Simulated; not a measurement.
# CH4AlBO at 2 levels of theory: results, times and hardware

CH4AlBO (SMILES [CH3][Al]1[BH][O]1) has 8 atoms, and is taken here as neutral and with spin multiplicity 3, which need not be its ground state. A run at the ωB97X-V/ANO-RCC-VTZP level (180 basis functions) needed 66 s, on 2 threads of an Arm Neoverse V1. Every run below took under five minutes.

Neighbour distances include: Al–O 1.82 Å, Al–C 1.94 Å, Al–B 2.00 Å, B–O 1.33 Å. Single point with forces, run with an electronic-structure code. Settings: 6-31G* (68 functions); restricted open-shell. B97M-V took 16 s on 2 threads of an Arm Neoverse V1. Result: energy −382.85814 hartree, dipole 1.70 D.

Another geometry was used too. Neighbour distances include: Al–O 2.03 Å, Al–C 2.18 Å, Al–B 2.23 Å, B–O 1.49 Å. The geometry need not be a minimum. Single point with forces, run with an electronic-structure code. Settings: ANO-RCC-VTZP (180 functions); unrestricted. ωB97X-V took 66 s on 2 threads of an Arm Neoverse V1. Result: energy −383.39069 hartree, dipole 1.14 D.

The ωB97X-V/ANO-RCC-VTZP run was launched with `dft run in.yaml --threads 2 --pin off --events-out ev --progress --plain --max-ram 4352MiB`.

Times are wall-clock times, each measured once on a shared host, where other jobs can slow it. The times of the program are those of a development build of December 2026. Unless noted, its times include a search for a lower state from other starts. The results hold for the settings shown, and need not be converged.
